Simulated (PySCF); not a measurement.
# The cost of calculations on C7H10N2S

C7H10N2S (SMILES CSc1ccnn1C1CC1) has 20 atoms, and is taken here as neutral and with spin multiplicity 1. An NMR calculation at the PBE0/pcSseg-1 level (227 basis functions) finished in 37 s in PySCF, on 1 thread of an Arm Neoverse V2. Every run below took under a minute.

Neighbour distances include: C–S 1.75 to 1.80 Å, N–N 1.33 Å, C–N 1.32 to 1.43 Å, C–C 1.39 to 1.50 Å. NMR calculations, computed with PySCF 2.14.0 (with in-house routines). Settings: pcSseg-1 (227 functions); density fitting. Hardware for each run: 1 thread of an Arm Neoverse V2.
- B97-2: 34 s; mean C shielding 119.5 ppm, mean H shielding 28.60 ppm, HOMO–LUMO gap 6.28 eV
- PBE0 (continuum solvent, water): 37 s; mean C shielding 118.7 ppm, mean H shielding 28.30 ppm, HOMO–LUMO gap 6.56 eV

No ratio is drawn from the two times, since the runs differ in settings.

Each time is the wall time of a single run on a shared host, where other jobs can slow it. Results belong to these settings; their convergence is not shown here.
